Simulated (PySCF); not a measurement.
# Timings for C4H4FN2S: ωB97X-D and PBE0

C4H4FN2S (SMILES Fc1n[n-]cc1CS) has 12 atoms, and is taken here with a charge of −1 and with spin multiplicity 1. An NMR calculation at the PBE0/pcSseg-1 level (163 basis functions) finished in 34 s in PySCF, on 1 thread of an Arm Neoverse N1. Every run below took under five minutes.

Neighbour distances include: C–S 1.94 Å, C–F 1.36 Å, N–N 1.29 Å, C–N 1.32 to 1.39 Å. TDDFT calculation with polarisability, computed with PySCF 2.14.0 (with in-house routines). Settings: def2-SVPD (202 functions); density fitting. ωB97X-D (5 singlets and 2 triplets) took 60 s on 1 thread of an Arm Neoverse N1. Result: lowest singlet excitation 4.70 eV, HOMO–LUMO gap 8.33 eV.

The geometry is the same as above. NMR calculation with field gradients, computed with PySCF 2.14.0 (with in-house routines). Settings: pcSseg-1 (163 functions); density fitting. PBE0 took 34 s on 1 thread of an Arm Neoverse N1. Result: mean C shielding 69.2 ppm, mean H shielding 26.23 ppm, HOMO–LUMO gap 5.37 eV.

Times are wall-clock times, each measured once on a shared host, where other jobs can slow it. Results belong to these settings; their convergence is not shown here.
